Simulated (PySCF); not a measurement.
# The cost of calculations on CH3Cl4OTa

CH3Cl4OTa has 10 atoms, and is taken here as neutral and with spin multiplicity 1. A run at the CCSD(T)/def2-SVP level (147 basis functions) finished in 3.4 min in PySCF, on 2 threads of an Intel Xeon 6975P-C (Granite Rapids). Every run below took under five minutes.

Neighbour distances: Ta–Cl 2.30 to 2.34 Å, Ta–O 1.84 Å, C–O 1.39 Å, C–H 1.09 Å. Single points, run with PySCF 2.14.0. Settings: density fitting; core potential. Each one ran with 2 threads of an Intel Xeon 6975P-C (Granite Rapids).

| Method | Basis | Energy (hartree) | Correlation energy (hartree) | HOMO–LUMO gap (eV) | Dipole (D) | Wall time | Notes |
| --- | --- | --- | --- | --- | --- | --- | --- |
| PBE-D4 | def2-TZVPP (328 functions) | −2012.53918 | – | 4.09 | 4.28 | 29 s |  |
| SVWN5 | def2-TZVPP (328 functions) | −2006.46369 | – | 4.03 | 4.37 | 22 s |  |
| r²SCAN-D4 | def2-TZVPP (328 functions) | −2013.23766 | – | 4.50 | 4.36 | 50 s |  |
| B3LYP-D4 | def2-TZVPP (328 functions) | −2013.46958 | – | 5.69 | 4.27 | 24 s |  |
| PBE0-D4 | def2-TZVPP (328 functions) | −2012.63730 | – | 6.15 | 4.29 | 23 s |  |
| ωB97M-V | def2-TZVPP (328 functions) | −2013.15150 | – | 10.36 | 4.26 | 1.9 min |  |
| B2PLYP | def2-TZVPP (328 functions) | −2012.65243 | – | – | – | 27 s | 23 frozen orbitals |
| MP2 | def2-TZVPP (328 functions) | −2010.82136 | −1.55252 | – | – | 11 s | 23 frozen orbitals |
| CCSD(T) | def2-SVP (147 functions) | −2009.70019 | −1.22272 | – | – | 3.4 min | 23 frozen orbitals |

On like hardware and at like settings, ωB97M-V/def2-TZVPP took about 4.0 times as long as PBE-D4/def2-TZVPP, B2PLYP/def2-TZVPP about as long and MP2/def2-TZVPP about 0.38 times. A ratio under one can come from fewer iterations or a quieter host. No ratio to PBE-D4/def2-TZVPP is drawn for CCSD(T)/def2-SVP, since the runs differ in settings.

The CCSD(T)/def2-SVP run was launched with `python input.py`.

Each time is the wall time of a single run on a host shared with other jobs, which makes it rough. Results belong to these settings; their convergence is not shown here.
